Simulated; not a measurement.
# CH3BBrMg: results and run times by method

CH3BBrMg (SMILES [CH2][BH][Mg][Br]) has 7 atoms, and is taken here as neutral and with spin multiplicity 2. A run at the r²SCAN-D4/def2-SVP level (93 basis functions) finished in 3.6 s, on 2 threads of an Arm Neoverse V1. Every run below took under ten seconds.

Neighbour distances include: Mg–Br 2.40 Å, Mg–B 2.12 Å, B–C 1.42 Å, C–H 1.09 Å. Single points, run with an electronic-structure code. Settings: unrestricted. Hardware for each run: 2 threads of an Arm Neoverse V1.

| Method | Basis | Energy (hartree) | Wall time | Notes |
| --- | --- | --- | --- | --- |
| r²SCAN-D4 | def2-SVP (93 functions) | −2838.47677 | 3.6 s | no search from other starts |
| HF | STO-3G (40 functions) | −2805.29505 | 0.35 s |  |

No cost ratio is given, since the runs differ in settings.

The r²SCAN-D4/def2-SVP run was launched with `dft run input.yaml --threads 2 --pin off --max-ram 4350MiB --events-out events.jsonl --progress --plain --runs-dir runs`.

Times are wall-clock times, each measured once on a shared host, where other jobs can slow it. The program was a development build of December 2026, and later builds may differ in speed. Unless noted, its times include a search for a lower state from other starts. Results belong to these settings; their convergence is not shown here.
